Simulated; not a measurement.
# The cost of calculations on C2H7Al

C2H7Al has 10 atoms, and is taken here as neutral and with spin multiplicity 3, which need not be its ground state. A run at the PBE0-D4/def2-TZVP level (141 basis functions) took 2.2 s, on 4 threads of an Arm Neoverse V2. Every run below took under ten seconds.

Neighbour distances: Al–C 1.96 Å, C–C 1.54 Å, Al–H 1.59 Å, C–H 1.09 to 1.10 Å. Single points, computed with an electronic-structure code. Settings: def2-TZVP (141 functions); unrestricted; no search from other starts. Each one ran with 4 threads of an Arm Neoverse V2.

| Method | Energy (hartree) | Wall time | Notes |
| --- | --- | --- | --- |
| PBE-D4 | −322.45478 | 1.4 s | started from an earlier run |
| r²SCAN-D4 | −322.62775 | 3.3 s | started from an earlier run |
| PBE0-D4 | −322.48704 | 2.2 s |  |

No ratio to PBE-D4 is drawn for r²SCAN-D4 or PBE0-D4, because of different settings or a start from an earlier run.

The PBE0-D4 run was launched with `dft run in.yaml --threads 4 --pin off --events-out ev --progress --plain --max-ram 3916MiB`.

Times are wall-clock times, each measured once on a host shared with other jobs, which makes it rough. The times of the program are those of a development build of December 2026. Results belong to these settings; their convergence is not shown here.
